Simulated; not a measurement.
Timings for Ge2Sb: PBE, CCSD(T) and more

Ge2Sb has 3 atoms, and is taken here as neutral and with spin multiplicity 2. A run at the CCSD(T)/def2-SVP level (90 basis functions) took 9.0 s, on 4 threads of an Arm Neoverse V1, building on an earlier run. Every run below took under a minute.

Neighbour distances: Ge–Sb 2.40 Å, Ge–Ge 2.33 Å. Single points, run with an electronic-structure code. Settings: unrestricted; no search from other starts; core potential; started from an earlier run. Each run used 4 threads of an Arm Neoverse V1.

Method     Basis                      Energy (hartree)  Correlation energy (hartree)  Dipole (D)  Wall time  Notes
PBE-D4     def2-TZVP (146 functions)  −4393.62754       –                             0.47        12 s       also forces
r²SCAN-D4  def2-TZVP (146 functions)  −4394.31695       –                             –           19 s
HSE06-D4   def2-TZVP (146 functions)  −4393.72738       –                             –           8.5 s
PBE0-D4    def2-TZVP (146 functions)  −4393.72634       –                             –           7.0 s
PBE-QIDH   def2-TZVP (146 functions)  −4392.84356       –                             –           11 s       22 frozen orbitals
CCSD(T)    def2-SVP (90 functions)    −4389.97951       −0.53094                      –           9.0 s      22 frozen orbitals

No ratio to PBE-D4/def2-TZVP is drawn for the higher levels, since the runs differ in settings. ⟨S²⟩ of the unrestricted determinant reaches 1.95, against 0.75 for a pure spin state. The T1 diagnostic reaches 0.052, so coupled cluster is less dependable here than usual.

The CCSD(T)/def2-SVP run was launched with:
    dft run in.yaml --threads 4 --pin off --events-out ev --progress --plain --max-ram 3916MiB

Times are wall-clock times, each measured once on a shared host, where other jobs can slow it. The times of the program are those of a development build of December 2026. Results belong to these settings; their convergence is not shown here.
